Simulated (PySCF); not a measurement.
# How long does PBE0 take for C4H13NSeSi?

C4H13NSeSi (SMILES CCC[Se][SiH2]NC) has 20 atoms, and is taken here as neutral and with spin multiplicity 1. An NMR calculation at the PBE0/pcSseg-1 level (215 basis functions) needed 92 s in PySCF, on 1 thread of an Intel Xeon at 2.5 GHz. Every run below took under five minutes.

Neighbour distances include: Si–Se 2.28 Å, C–Se 1.97 Å, Si–N 1.72 Å, C–N 1.44 Å. TDDFT calculation with polarisability, run with PySCF 2.14.0 (with in-house routines). Settings: def2-SVPD (269 functions); density fitting; continuum solvent, acetonitrile. CAM-B3LYP (6 singlets) took 2.6 min on 1 thread of an Intel Xeon at 2.5 GHz. Result: lowest singlet excitation 5.11 eV, HOMO–LUMO gap 8.59 eV.

The geometry is the same as above. NMR calculation, run with PySCF 2.14.0 (with in-house routines). Settings: pcSseg-1 (215 functions); density fitting; continuum solvent, cyclohexane. PBE0 took 92 s on 1 thread of an Intel Xeon at 2.5 GHz. Result: mean C shielding 155.4 ppm, mean H shielding 29.07 ppm, HOMO–LUMO gap 6.67 eV.

Each time is the wall time of a single run on a shared host, where other jobs can slow it. The results hold for the settings shown, and need not be converged.
